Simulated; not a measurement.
# The cost of calculations on C6H5N3

C6H5N3 (SMILES Cc1nccnc1C#N) has 14 atoms, and is taken here as neutral and with spin multiplicity 1. A run at the CCSD(T)/def2-SVP level (151 basis functions) took 32 s, on 4 threads of an Intel Xeon Platinum 8259CL (Cascade Lake). Every run below took under a minute.

Neighbour distances: C–N 1.16 to 1.34 Å, C–C 1.40 to 1.50 Å, C–H 1.10 Å. Single points, run with an electronic-structure code. Each run used 4 threads of an Intel Xeon Platinum 8259CL (Cascade Lake).

| Method | Basis | Energy (hartree) | Correlation energy (hartree) | Wall time | Notes |
| --- | --- | --- | --- | --- | --- |
| MP2 | def2-TZVPP (349 functions) | −395.10584 | −1.51885 | 14 s | 9 frozen orbitals |
| CCSD(T) | def2-SVP (151 functions) | −394.48675 | −1.34237 | 32 s | 9 frozen orbitals |

No cost ratio is given, since the runs differ in settings.

Another geometry was used too. Neighbour distances: C–N 1.15 to 1.33 Å, C–C 1.39 to 1.49 Å, C–H 1.08 to 1.09 Å. Single point, run with an electronic-structure code. Settings: def2-SVP (151 functions); no search from other starts. r²SCAN-D4 took 2.0 s on 4 threads of an Intel Xeon Platinum 8259CL (Cascade Lake). Result: energy −395.35690 hartree.

The CCSD(T)/def2-SVP run was launched with `dft run input.yaml --threads 4 --pin off --max-ram 7830MiB --events-out events.jsonl --progress --plain --runs-dir runs`.

Times are wall-clock times, each measured once on a shared host, where other jobs can slow it. The program was a development build of December 2026, and later builds may differ in speed. Unless noted, its times include a search for a lower state from other starts. The results hold for the settings shown, and need not be converged.
